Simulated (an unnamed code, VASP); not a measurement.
# TaW19: results and run times by method

The system is a slab of composition TaW19. A relaxation of the atoms at the r²SCAN+rVV10 level (20 atoms, 8×8×1 k mesh) took 6.7 min in the unnamed code, on 4 threads of an Intel Xeon Platinum 8488C (Sapphire Rapids).

Starting cell: 20 atoms, edges of 5.475, 5.475 and 20.941 Å, angles of 90°, 90° and 109.5°. Relaxation of the atoms, run with the unnamed code. Further output: fields on a grid. Settings: plane waves to 500 eV with PAW (an earlier set); an 8×8×1 k mesh; no spin polarisation. r²SCAN+rVV10 took 6.7 min on 4 threads of an Intel Xeon Platinum 8488C (Sapphire Rapids). Result: no gap.

Another structure of this composition: 20 atoms, edges of 5.514, 5.514 and 21.005 Å, angles of 90°, 90° and 109.5°. Single point with forces, stress and fields on a grid, run with VASP 6.6.1. Settings: plane waves to 400 eV with PAW (Ta_pv, W_sv); an 8×8×1 k mesh; no spin polarisation; PBE-D3(BJ). Result: no gap, largest force 0.139 eV/Å.

The r²SCAN+rVV10 run was launched with `dft run input.yaml --threads 4 --pin off --max-ram 10240MiB --backend cpu --events-out ev --progress --plain --runs-dir out`.

Times are wall-clock times, each measured once on a host shared with other jobs, which makes it rough. The times of the unnamed code are those of a development build of December 2026. The results hold for the settings shown, and need not be converged.
